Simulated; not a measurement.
# The cost of calculations on C2H6OSi2

C2H6OSi2 has 11 atoms, and is taken here as neutral and with spin multiplicity 1. A geometry optimisation at the PBE0-D4/cc-pVDZ level (108 basis functions) needed 2.1 min, on 2 threads of an Arm Neoverse N1. Every run below took under five minutes.

Neighbour distances at the start include: Si–Si 2.26 Å, Si–C 1.77 Å, C–O 1.20 Å, C–C 1.40 Å. Geometry optimisations, run with an electronic-structure code.
- PBE-D4 (def2-SVP, 108 functions): 20 s on 4 threads of an Arm Neoverse V2; energy −733.18778 hartree, dipole 2.30 D
- PBE0-D4 (cc-pVDZ, 108 functions): 2.1 min on 2 threads of an Arm Neoverse N1; energy −733.54867 hartree, dipole 2.47 D

No cost ratio is given, since the runs differ in hardware and settings.

The PBE0-D4/cc-pVDZ run was launched with `dft run input.yaml --threads 2 --pin off --max-ram 3072MiB --backend cpu --events-out ev --progress --plain --runs-dir out`.

Times are wall-clock times, each measured once on a host shared with other jobs, which makes it rough. The times of the program are those of a development build of December 2026. Unless noted, its times include a search for a lower state from other starts. The results hold for the settings shown, and need not be converged.
